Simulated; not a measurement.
How long does HSE06 take for BeSe?

The system is a periodic cell of composition BeSe. A run at the HSE06 level (128 atoms, 1×1×1 k mesh) needed 86 s, on one NVIDIA GB200 GPU and 8 threads of an Arm Neoverse V2. Every run below took under five minutes.

Cell: 128 atoms, space group F-43m, edges of 14.506 Å, angles of 60°, 16.86 Å³ per atom. Single points with forces, populations and analysis of states, computed with an electronic-structure code. Settings: a 1×1×1 k mesh; no spin polarisation. Each run used one NVIDIA GB200 GPU and 8 threads of an Arm Neoverse V2.

Method  Basis        Gap (eV)  Wall time
r²SCAN  PAW, 500 eV  3.07      6.5 s
HSE06   PAW, 420 eV  3.46      86 s

No ratio is drawn from the two times, since the runs differ in settings.

The HSE06 run was launched with:
    dft run in.yaml --threads 8 --pin off --max-ram 118750MiB --runs-dir r --events-out ev --progress --plain --backend cuda --devices 0, --max-vram 170GiB

Each time is the wall time of a single run on a host shared with other jobs, which makes it rough. Other jobs may have used the GPU too. The program was a development build of December 2026, and later builds may differ in speed. Gaps are read on the k mesh, which can miss the band edges. Results belong to these settings; their convergence is not shown here.
